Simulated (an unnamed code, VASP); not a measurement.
The cost of calculations on HfOs

The system is a crystal of composition HfOs. A run at the HSE06 level (2 atoms, 5×5×5 k mesh) finished in 21 s in the unnamed code, on 2 threads of an Arm Neoverse V1.

Cell: 2 atoms, space group Pm-3m, edges of 3.239 Å, angles of 90°, 16.99 Å³ per atom. Single points with forces and stress, computed with the unnamed code. Settings: no spin polarisation.

Method  Basis              k mesh    Gap (eV)  Pressure (GPa)  Wall time  Hardware                                       Notes
LDA     all-electron LAPW  10×10×10  none      −8.9            18 s       1 thread, Intel Xeon 6975P-C (Granite Rapids)  also bands on a path
PBEsol  all-electron LAPW  10×10×10  none      −3.5            18 s       1 thread, Intel Xeon 6975P-C (Granite Rapids)  also bands on a path
r²SCAN  PAW, 500 eV        14×14×14  none      1.2             15 s       1 thread, Arm Neoverse V2                      also fields on a grid
HSE06   PAW, 420 eV        5×5×5     0.79      1.5             21 s       2 threads, Arm Neoverse V1                     also DOS
PBE0    PAW, 420 eV        5×5×5     1.43      1.9             23 s       2 threads, Arm Neoverse V1                     also DOS

No ratio to LDA is drawn for r²SCAN, HSE06 or PBE0, since the runs differ in hardware and settings.

The starting cell is the same as above. Relaxations of cell and atoms, run with VASP 6.6.1. Settings: plane waves to 600 eV with PAW (Hf_pv, Os); a 14×14×14 k mesh; no spin polarisation. Each run used 1 MPI rank on an Intel Xeon Platinum 8488C (Sapphire Rapids).

Method  Relaxed volume (Å³/atom)  Gap (eV)
PBEsol  16.70                     none
r²SCAN  17.00                     none

The cell relaxes to 17.00 Å³ per atom with r²SCAN, against 16.70 with PBEsol.

The HSE06 run was launched with:
    dft run input.yaml --threads 2 --pin off --max-ram 5632MiB --backend cpu --events-out ev --progress --plain --runs-dir out

Each time is the wall time of a single run on a shared host, where other jobs can slow it. The unnamed code was a development build of December 2026, and later builds may differ in speed. Gaps are read on the k mesh, which can miss the band edges. Results belong to these settings; their convergence is not shown here.
